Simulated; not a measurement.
# How long does HSE06 take for TlGeCl3?

The system is a crystal of composition TlGeCl3. A run at the HSE06 level (5 atoms, 4×4×4 k mesh) finished in 2.1 min, on 4 threads of an Arm Neoverse V2. Every run below took under five minutes.

Cell: 5 atoms, space group R3m, edges of 5.356, 5.356 and 5.355 Å, angles of 95.7°, 95.7° and 84.3°, 30.29 Å³ per atom. Single points with forces and stress, run with an electronic-structure code. Settings: no spin polarisation.

| Method | Basis | k mesh | Gap (eV) | Pressure (GPa) | Largest force (eV/Å) | Wall time | Hardware | Notes |
| --- | --- | --- | --- | --- | --- | --- | --- | --- |
| PBE | PAW, 420 eV | 6×6×6 | 1.51 | 1.7 | 0.307 | 7.4 s | 4 threads, Arm Neoverse V2 | also bands on a path |
| r²SCAN | PAW, 500 eV | 4×4×4 | 1.81 | 0.7 | 0.029 | 11 s | 4 threads, Arm Neoverse N1 |  |
| HSE06 | PAW, 420 eV | 4×4×4 | 2.20 | 1.3 | 0.035 | 2.1 min | 4 threads, Arm Neoverse V2 | also bands on a path and fields on a grid |
| PBE0 | PAW, 420 eV | 4×4×4 | 2.87 | 1.2 | 0.038 | 2.1 min | 4 threads, Arm Neoverse V2 | also bands on a path and fields on a grid |

No ratio to PBE is drawn for r²SCAN, HSE06 or PBE0, since the runs differ in hardware or settings.

Starting cell: 5 atoms, space group Cm, edges of 5.388, 5.388 and 5.309 Å, angles of 91.3°, 91.3° and 81.4°, 30.46 Å³ per atom. Relaxation of cell and atoms, run with an electronic-structure code. Settings: plane waves to 500 eV with PAW; a 4×4×4 k mesh; no spin polarisation. r²SCAN+rVV10 took 3.9 min on 2 threads of an Arm Neoverse V2. Result: relaxed volume 30.30 Å³/atom, gap 1.78 eV.

The HSE06 run was launched with `dft run input.yaml --threads 4 --pin off --max-ram 5529MiB --backend cpu --events-out ev --progress --plain --runs-dir out`.

Each time is the wall time of a single run on a host shared with other jobs, which makes it rough. The times of the program are those of a development build of December 2026. Gaps are read on the k mesh, which can miss the band edges. Results belong to these settings; their convergence is not shown here.
